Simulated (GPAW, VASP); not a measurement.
# Au5: results and run times by method

The system is a slab of composition Au5. A run at the r²SCAN level (5 atoms, 11×11×1 k mesh) took 7.2 min in GPAW, on 1 thread of an Arm Neoverse V1.

Cell: 5 atoms, edges of 2.823, 2.920 and 24.786 Å, angles of 90°, 90° and 118.9°. Single points with forces, run with GPAW 26.7.0. Settings: plane waves to 450 eV with PAW; an 11×11×1 k mesh; no spin polarisation. Each run used 1 thread of an Arm Neoverse V1.

| Method | Gap (eV) | Largest force (eV/Å) | Wall time |
| --- | --- | --- | --- |
| PBE | none | 0.204 | 3.0 min |
| r²SCAN | none | 0.137 | 7.2 min |

At the same numerical settings on the same kind of machine, r²SCAN took about 2.4 times as long as PBE.

Another structure of this composition, at the start: 5 atoms, edges of 2.916, 2.916 and 24.524 Å, angles of 90°, 90° and 120°. Relaxation of the atoms, run with VASP 6.6.1. Settings: plane waves to 520 eV with PAW (Au); a 12×12×1 k mesh; no spin polarisation. r²SCAN result: no gap.

The r²SCAN (GPAW) run was launched with `OMP_NUM_THREADS=1 python run.py`.

Each time is the wall time of a single run on a host shared with other jobs, which makes it rough. The results hold for the settings shown, and need not be converged.
